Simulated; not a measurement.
# CH4BFN: results and run times by method

CH4BFN (SMILES N.[CH][B]F) has 8 atoms, and is taken here as neutral and with spin multiplicity 2. A run at the r²SCAN-D4/def2-SVP level (76 basis functions) finished in 6.3 s, on 1 thread of an AMD EPYC (Zen 3). Every run below took under ten seconds.

Neighbour distances: B–F 1.31 Å, B–C 1.35 Å, N–H 1.01 Å, C–H 1.05 Å. No bond of normal length joins CHBF and NH3, which come within 2.24 Å. Single points, computed with an electronic-structure code. Settings: unrestricted. Hardware for each run: 1 thread of an AMD EPYC (Zen 3).

| Method | Basis | Energy (hartree) | Wall time | Notes |
| --- | --- | --- | --- | --- |
| r²SCAN-D4 | def2-SVP (76 functions) | −219.58252 | 6.3 s | no search from other starts |
| HF | STO-3G (24 functions) | −215.72899 | 1.6 s |  |

No cost ratio is given, since the runs differ in settings.

The r²SCAN-D4/def2-SVP run was launched with `dft run input.yaml --threads 1 --pin off --max-ram 2610MiB --events-out events.jsonl --progress --plain --runs-dir runs`.

Each time is the wall time of a single run on a shared host, where other jobs can slow it. The program was a development build of December 2026, and later builds may differ in speed. Unless noted, its times include a search for a lower state from other starts. Results belong to these settings; their convergence is not shown here.
